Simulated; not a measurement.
# Timings for AlHOCl: PBE, CCSDT(Q) and more

AlHOCl has 4 atoms, and is taken here with a charge of +1 and with spin multiplicity 1. A run at the CCSDT(Q)/cc-pVDZ level (55 basis functions) finished in 11 s, on one NVIDIA H100 GPU and 2 threads of an AMD EPYC 7R13 (Zen 3). Every run below took under a minute.

Neighbour distances: Al–O 1.59 Å, Al–H 1.56 Å. No bond of normal length joins AlHO and Cl, which come within 2.34 Å. Single points, run with an electronic-structure code. Settings: cc-pVDZ (55 functions).

| Method | Energy (hartree) | Correlation energy (hartree) | Wall time | Hardware | Notes |
| --- | --- | --- | --- | --- | --- |
| PBE | −777.63402 | – | 13 s | 1 thread, AMD EPYC 7R13 (Zen 3) | unrestricted |
| r²SCAN | −777.93434 | – | 32 s | 1 thread, AMD EPYC 7R13 (Zen 3) | unrestricted; also forces |
| HF | −776.48182 | – | 7.0 s | 1 thread, AMD EPYC 7R13 (Zen 3) | unrestricted |
| B3LYP | −778.06665 | – | 6.5 s | 1 thread, AMD EPYC 7R13 (Zen 3) | unrestricted |
| PBE0 | −777.67372 | – | 8.0 s | 1 thread, AMD EPYC 7R13 (Zen 3) | unrestricted; also forces |
| ωB97X-V | −777.87849 | – | 39 s | 1 thread, AMD EPYC 7R13 (Zen 3) | unrestricted |
| B2PLYP | −777.69818 | – | 12 s | 1 thread, AMD EPYC 7R13 (Zen 3) | 11 frozen orbitals; unrestricted |
| RPA@PBE | −777.03145 | −0.62835 | 18 s | 1 thread, AMD EPYC 7R13 (Zen 3) | 11 frozen orbitals; unrestricted |
| CCSD(T) | −776.85769 | −0.42617 | 11 s | 1 thread, AMD EPYC 7R13 (Zen 3) | 11 frozen orbitals; also forces |
| CCSDT(Q) | −776.86117 | −0.42964 | 11 s | 1 × NVIDIA H100 + 2 threads, AMD EPYC 7R13 (Zen 3) | 11 frozen orbitals |

No ratio to PBE is drawn for the higher levels, because of different hardware or settings or searches for a lower state. ⟨S²⟩ of the unrestricted determinant reaches 1.01, against 0.00 for a pure spin state. CCSDT(Q) lies 3.48 millihartree below CCSD(T). A busy host probably lengthened the run of CCSDT(Q).

The CCSDT(Q) run was launched with `dft run in.yaml --threads 2 --pin off --events-out ev --progress --plain --max-ram 24576MiB --backend cuda --devices 0, --max-vram 18GiB`.

Each time is the wall time of a single run on a host shared with other jobs, which makes it rough. Other jobs may have used the GPU too. The program was a development build of December 2026, and later builds may differ in speed. Unless noted, its times include a search for a lower state from other starts. The results hold for the settings shown, and need not be converged.
